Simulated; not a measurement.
# How long does HSE06 take for La35ZrO54?

The system is a supercell of composition La35ZrO54 with a charge of −1 per cell. A run at the HSE06 level (90 atoms, 1×1×1 k mesh) needed 6.6 min, on 8 threads of an Arm Neoverse V2, building on an earlier run. Every run below took under ten minutes.

Cell: 90 atoms, edges of 11.822, 11.822 and 12.376 Å, angles of 90°, 90° and 120°, 16.64 Å³ per atom. Single points with forces, run with an electronic-structure code. Settings: a 1×1×1 k mesh; no spin polarisation.

| Method | Basis | Gap (eV) | Largest force (eV/Å) | Wall time | Hardware | Notes |
| --- | --- | --- | --- | --- | --- | --- |
| PBE | PAW (an earlier set), 420 eV | 0.59 | 0.023 | 2.5 s | 1 × NVIDIA H100 + 4 threads, AMD EPYC 7R13 (Zen 3) | started from an earlier run |
| r²SCAN | PAW (an earlier set), 500 eV | 0.67 | 0.159 | 3.1 s | 1 × NVIDIA H100 + 4 threads, AMD EPYC 7R13 (Zen 3) |  |
| HSE06 | PAW (an earlier set), 420 eV | 1.00 | 0.669 | 6.6 min | 8 threads, Arm Neoverse V2 | started from an earlier run; also populations and analysis of states |
| HSE06 | PAW (an earlier set), 420 eV | 1.00 | 0.669 | 30 s | 1 × NVIDIA H100 + 4 threads, AMD EPYC 7R13 (Zen 3) | started from an earlier run; also populations and analysis of states |

No ratio to PBE is drawn for r²SCAN, HSE06 (CPU) or HSE06 (GPU), since the runs differ in hardware or settings. From PBE to HSE06 (CPU) the gap goes from 0.59 to 1.00 eV.

The HSE06 (CPU) run was launched with `dft run input.yaml --threads 8 --pin off --max-ram 19783MiB --backend cpu --events-out ev --progress --plain --runs-dir out`.

Times are wall-clock times, each measured once on a shared host, where other jobs can slow it. Other jobs may have used the GPU too. The times of the program are those of a development build of December 2026. Gaps lie between the cell's highest filled and lowest empty level on the k mesh. The results hold for the settings shown, and need not be converged.
